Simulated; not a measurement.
# How long does r²SCAN take for Li2HfF6?

The system is a crystal of composition Li2HfF6. A run at the r²SCAN level (9 atoms, 6×6×6 k mesh) needed 14 s, on 2 threads of an Arm Neoverse V1. Every run below took under a minute.

Cell: 9 atoms, space group P-31m, edges of 4.942, 4.942 and 4.620 Å, angles of 90°, 90° and 120°, 10.86 Å³ per atom. Single points with forces, stress and bands on a path, computed with an electronic-structure code. Settings: a 6×6×6 k mesh; no spin polarisation. Each run used 2 threads of an Arm Neoverse V1.
- PBE (plane waves to 420 eV with PAW): 6.3 s; gap 7.65 eV, pressure 4.6 GPa, largest force 0.174 eV/Å
- r²SCAN (plane waves to 500 eV with PAW): 14 s; gap 8.30 eV, pressure 0.0 GPa, largest force 0.000 eV/Å

No cost ratio is given, since the runs differ in settings.

The r²SCAN run was launched with `dft run input.yaml --threads 2 --pin off --max-ram 3686MiB --backend cpu --events-out ev --progress --plain --runs-dir out`.

Each time is the wall time of a single run on a host shared with other jobs, which makes it rough. The times of the program are those of a development build of December 2026. Gaps are read on the k mesh, which can miss the band edges. Results belong to these settings; their convergence is not shown here.
